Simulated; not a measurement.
# What LDA and CCSD(T) cost for C3H7FO

C3H7FO (SMILES CC(O)CF) has 12 atoms, and is taken here as neutral and with spin multiplicity 1. A run at the CCSD(T)/def2-TZVPP level (253 basis functions) finished in 2.3 min, on 4 threads of an Arm Neoverse V2. Every run below took under five minutes.

Neighbour distances include: C–F 1.39 Å, C–O 1.41 Å, C–C 1.51 Å, O–H 0.96 Å. Single points, computed with an electronic-structure code.

| Method | Basis | Energy (hartree) | Correlation energy (hartree) | HOMO–LUMO gap (eV) | Dipole (D) | Wall time | Hardware | Notes |
| --- | --- | --- | --- | --- | --- | --- | --- | --- |
| LDA | def2-TZVPP (253 functions) | −291.42727 | – | 6.73 | – | 0.95 s | 4 threads, Arm Neoverse V2 |  |
| revPBE-D4 | def2-TZVPP (253 functions) | −293.64498 | – | 6.74 | – | 1.6 s | 4 threads, Arm Neoverse V2 |  |
| B97M-V | def2-TZVPP (253 functions) | −293.66006 | – | 7.45 | – | 7.0 s | 4 threads, Arm Neoverse V2 |  |
| r²SCAN-D4 | def2-TZVPP (253 functions) | −293.56708 | – | 7.80 | 1.45 | 3.6 s | 4 threads, Arm Neoverse V2 | also forces |
| HSE06-D4 | def2-TZVPP (253 functions) | −293.38818 | – | 8.46 | – | 2.2 s | 4 threads, Arm Neoverse V2 |  |
| LC-ωPBE | def2-TZVPP (253 functions) | −293.55302 | – | 14.14 | – | 1.9 s | 4 threads, Arm Neoverse V2 |  |
| PBE0-D4 | def2-TZVPP (253 functions) | −293.40338 | – | 9.24 | – | 2.1 s | 4 threads, Arm Neoverse V2 |  |
| B2PLYP | def2-TZVPP (253 functions) | −293.50332 | – | – | – | 4.0 s | 4 threads, Arm Neoverse V2 | 5 frozen orbitals |
| MP2 | def2-QZVPP (495 functions) | −293.20054 | −1.08797 | – | – | 18 s | 4 threads, Arm Neoverse V2 | 5 frozen orbitals |
| RPA@PBE | def2-TZVPP (253 functions) | −293.65578 | −1.61083 | – | – | 4.1 s | 4 threads, Arm Neoverse V2 | 5 frozen orbitals |
| CCSD(T) | cc-pV(T+d)Z (248 functions) | −293.17136 | −1.08584 | – | – | 2.7 s | 1 × NVIDIA H100 + 2 threads, AMD EPYC 7R13 (Zen 3) | 5 frozen orbitals |
| CCSD(T) | def2-TZVPP (253 functions) | −293.18180 | −1.08273 | – | – | 2.3 min | 4 threads, Arm Neoverse V2 | 5 frozen orbitals |

On like hardware and at like settings, B2PLYP/def2-TZVPP took about 2.4 times as long as revPBE-D4/def2-TZVPP, RPA@PBE/def2-TZVPP about 2.5 times and CCSD(T)/def2-TZVPP about 85 times. No ratio to revPBE-D4/def2-TZVPP is drawn for r²SCAN-D4/def2-TZVPP, MP2/def2-QZVPP or CCSD(T)/cc-pV(T+d)Z, since the runs differ in hardware or settings.

The CCSD(T)/def2-TZVPP run was launched with `dft run in.yaml --threads 4 --pin off --events-out ev --progress --plain --max-ram 10444MiB`.

Times are wall-clock times, each measured once on a host shared with other jobs, which makes it rough. Other jobs may have used the GPU too. The program was a development build of December 2026, and later builds may differ in speed. Unless noted, its times include a search for a lower state from other starts. The results hold for the settings shown, and need not be converged.
